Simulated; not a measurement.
# C4H8OSeSi at 3 levels of theory: results, times and hardware

C4H8OSeSi (SMILES C=C[SiH]1OCC[Se]1) has 15 atoms, and is taken here as neutral and with spin multiplicity 1. A run at the CCSD(T)/def2-SVP level (160 basis functions) took 54 s, on 4 threads of an Arm Neoverse V1.

Neighbour distances include: Si–Se 2.31 Å, C–Se 2.00 Å, Si–O 1.70 Å, Si–C 1.87 Å. Single points, run with an electronic-structure code. Hardware for each run: 4 threads of an Arm Neoverse V1.

| Method | Basis | Energy (hartree) | Correlation energy (hartree) | Wall time | Notes |
| --- | --- | --- | --- | --- | --- |
| MP2 | def2-TZVPP (357 functions) | −2921.19941 | −1.28358 | 14 s | 19 frozen orbitals |
| CCSD(T) | def2-SVP (160 functions) | −2920.39299 | −1.14682 | 54 s | 19 frozen orbitals |

No ratio is drawn from the two times, since the runs differ in settings.

Another geometry was used too. Neighbour distances include: Si–Se 2.30 Å, C–Se 1.97 Å, Si–O 1.63 Å, Si–C 1.87 Å. Single point, computed with an electronic-structure code. Settings: def2-SVP (160 functions); no search from other starts. r²SCAN-D4 took 2.4 s on 4 threads of an Arm Neoverse V1. Result: energy −2922.82583 hartree.

The CCSD(T)/def2-SVP run was launched with `dft run input.yaml --threads 4 --pin off --max-ram 7830MiB --events-out events.jsonl --progress --plain --runs-dir runs`.

Each time is the wall time of a single run on a host shared with other jobs, which makes it rough. The times of the program are those of a development build of December 2026. Unless noted, its times include a search for a lower state from other starts. The results hold for the settings shown, and need not be converged.
